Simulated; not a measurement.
# The cost of calculations on MnCu2

MnCu2 has 3 atoms, and is taken here with a charge of +1 and with spin multiplicity 1. A run at the PBE0-D4/def2-TZVP level (135 basis functions) took 6.0 s, on 4 threads of an Arm Neoverse V2, building on an earlier run. Every run below took under a minute.

Neighbour distances: Mn–Cu 2.33 Å. Single points, computed with an electronic-structure code. Settings: def2-TZVP (135 functions); no search from other starts; started from an earlier run. Each run used 4 threads of an Arm Neoverse V2.
- PBE-D4: 4.0 s; energy −4430.94143 hartree
- r²SCAN-D4: 12 s; energy −4431.57873 hartree, HOMO–LUMO gap 0.53 eV
- PBE0-D4: 6.0 s; energy −4430.91478 hartree, HOMO–LUMO gap 2.27 eV

No ratio to PBE-D4 is drawn for r²SCAN-D4 or PBE0-D4, because of a start from an earlier run.

The PBE0-D4 run was launched with `dft run in.yaml --threads 4 --pin off --events-out ev --progress --plain --max-ram 3916MiB`.

Each time is the wall time of a single run on a host shared with other jobs, which makes it rough. The program was a development build of December 2026, and later builds may differ in speed. The results hold for the settings shown, and need not be converged.
